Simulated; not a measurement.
# How long does PBE0 take for Cu2Al3?

Cu2Al3 has 5 atoms, and is taken here with a charge of −1 and with spin multiplicity 1. A run at the PBE0-D4/def2-TZVPD level (225 basis functions) took 6.5 s, on 4 threads of an Arm Neoverse V2. Every run below took under ten seconds.

Neighbour distances: Cu–Cu 2.39 Å, Cu–Al 2.48 to 2.57 Å, Al–Al 2.63 Å. Single points, run with an electronic-structure code. Settings: def2-TZVPD (225 functions); no search from other starts. Hardware for each run: 4 threads of an Arm Neoverse V2.
- PBE-D4 (started from an earlier run): 3.3 s; energy −4007.59263 hartree, HOMO–LUMO gap 0.25 eV
- r²SCAN-D4 (started from an earlier run): 8.5 s; energy −4008.34690 hartree, HOMO–LUMO gap 0.32 eV
- PBE0-D4: 6.5 s; energy −4007.61419 hartree, HOMO–LUMO gap 1.45 eV

No ratio to PBE-D4 is drawn for r²SCAN-D4 or PBE0-D4, because of different settings or a start from an earlier run. The highest filled level lies above zero in at least one run, where the extra charge is then held only by the finite basis.

The PBE0-D4 run was launched with `dft run in.yaml --threads 4 --pin off --events-out ev --progress --plain --max-ram 4787MiB`.

Each time is the wall time of a single run on a shared host, where other jobs can slow it. The program was a development build of December 2026, and later builds may differ in speed. Results belong to these settings; their convergence is not shown here.
